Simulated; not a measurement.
# Timings for CHBS: r²SCAN, PBE0 and more

CHBS (SMILES [CH+]=[B-]=S) has 4 atoms, and is taken here as neutral and with spin multiplicity 1. A geometry optimisation at the PBE0/def2-TZVP level (105 basis functions) needed 14 s, on 1 thread of an Arm Neoverse V1. Every run below took under a minute.

Neighbour distances: B–S 1.67 Å, B–C 1.37 Å, C–H 1.06 Å. Single points, run with an electronic-structure code. Each one ran with 1 thread of an AMD EPYC (Zen 3).
- r²SCAN-D4 (def2-SVP, 51 functions; no search from other starts): 12 s; energy −461.37674 hartree
- HF (STO-3G, 20 functions): 2.8 s; energy −455.35995 hartree

No ratio is drawn from the two times, since the runs differ in settings. A busy host probably lengthened the run of HF/STO-3G.

Neighbour distances at the start: B–S 1.67 Å, B–C 1.37 Å, C–H 1.06 Å. Geometry optimisation, run with an electronic-structure code. Settings: def2-TZVP (105 functions). PBE0 took 14 s on 1 thread of an Arm Neoverse V1. Result: energy −461.42221 hartree, dipole 1.92 D.

The PBE0/def2-TZVP run was launched with `dft run in.yaml --threads 1 --pin off --events-out ev --progress --plain --max-ram 2176MiB`.

Times are wall-clock times, each measured once on a host shared with other jobs, which makes it rough. The program was a development build of December 2026, and later builds may differ in speed. Unless noted, its times include a search for a lower state from other starts. The results hold for the settings shown, and need not be converged.
